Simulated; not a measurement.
# Sn3F5 at 3 levels of theory: results, times and hardware

Sn3F5 has 8 atoms, and is taken here with a charge of −1 and with spin multiplicity 3, which need not be its ground state. A run at the B2PLYP/def2-TZVP level (305 basis functions) needed 42 s, on 4 threads of an Intel Xeon Platinum 8375C (Ice Lake), building on an earlier run. Every run below took under five minutes.

Neighbour distances: Sn–Sn 3.14 to 3.42 Å, Sn–F 2.13 to 2.24 Å. Single points, run with an electronic-structure code. Settings: def2-TZVP (305 functions); unrestricted; no search from other starts; core potential. Each one ran with 4 threads of an Intel Xeon Platinum 8375C (Ice Lake).
- PBE-D4 (started from an earlier run): 7.5 s; energy −1142.20387 hartree
- PBE0-D4: 94 s; energy −1142.19002 hartree
- B2PLYP (17 frozen orbitals; started from an earlier run): 42 s; energy −1141.75849 hartree

No ratio to PBE-D4 is drawn for PBE0-D4 or B2PLYP, because of different settings or a start from an earlier run. The highest filled level lies above zero in at least one run, where the extra charge is then held only by the finite basis.

The B2PLYP run was launched with `dft run in.yaml --threads 4 --pin off --events-out ev --progress --plain --max-ram 6963MiB`.

Times are wall-clock times, each measured once on a host shared with other jobs, which makes it rough. The times of the program are those of a development build of December 2026. The results hold for the settings shown, and need not be converged.
